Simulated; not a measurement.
# CH5FGaSi: results and run times by method

CH5FGaSi (SMILES F[SiH2][CH2][GaH]) has 9 atoms, and is taken here as neutral and with spin multiplicity 2. A run at the r²SCAN-D4/def2-SVP level (103 basis functions) needed 2.0 s, on 2 threads of an Intel Xeon 6975P-C (Granite Rapids). Every run below took under ten seconds.

Neighbour distances include: Ga–C 2.26 Å, Si–F 1.67 Å, Si–C 1.87 Å, Ga–H 1.84 Å. Single points, computed with an electronic-structure code. Settings: unrestricted. Hardware for each run: 2 threads of an Intel Xeon 6975P-C (Granite Rapids).
- r²SCAN-D4 (def2-SVP, 103 functions; no search from other starts): 2.0 s; energy −2354.75331 hartree
- HF (STO-3G, 42 functions): 2.1 s; energy −2324.91298 hartree

No ratio is drawn from the two times, since the runs differ in settings. ⟨S²⟩ of the unrestricted determinant reaches 0.98, against 0.75 for a pure spin state.

The r²SCAN-D4/def2-SVP run was launched with `dft run input.yaml --threads 2 --pin off --max-ram 4350MiB --events-out events.jsonl --progress --plain --runs-dir runs`.

Each time is the wall time of a single run on a shared host, where other jobs can slow it. The times of the program are those of a development build of December 2026. Unless noted, its times include a search for a lower state from other starts. The results hold for the settings shown, and need not be converged.
